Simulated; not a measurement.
# The cost of calculations on W3Ru

The system is a crystal of composition W3Ru. A run at the r²SCAN level (8 atoms, 8×8×8 k mesh) needed 6.1 min, on 1 thread of an AMD EPYC 7R43 (Zen 3). Every run below took under ten minutes.

Cell: 8 atoms, space group Pm-3n, edges of 5.008 Å, angles of 90°, 15.70 Å³ per atom. Single points with forces, stress, bands on a path, DOS, Bader charges and populations, run with an electronic-structure code. Settings: an 8×8×8 k mesh; no spin polarisation. Each one ran with 1 thread of an AMD EPYC 7R43 (Zen 3).

| Method | Basis | Gap (eV) | Pressure (GPa) | Wall time | Notes |
| --- | --- | --- | --- | --- | --- |
| PBE | PAW, 420 eV | none | 0.0 | 3.5 min | also fields on a grid |
| r²SCAN | PAW, 500 eV | none | −5.1 | 6.1 min |  |

No ratio is drawn from the two times, since the runs differ in settings.

The r²SCAN run was launched with `dft run input.yaml --threads 1 --pin off --max-ram 2560MiB --backend cpu --events-out ev --progress --plain --runs-dir out`.

Times are wall-clock times, each measured once on a shared host, where other jobs can slow it. The times of the program are those of a development build of December 2026. The results hold for the settings shown, and need not be converged.
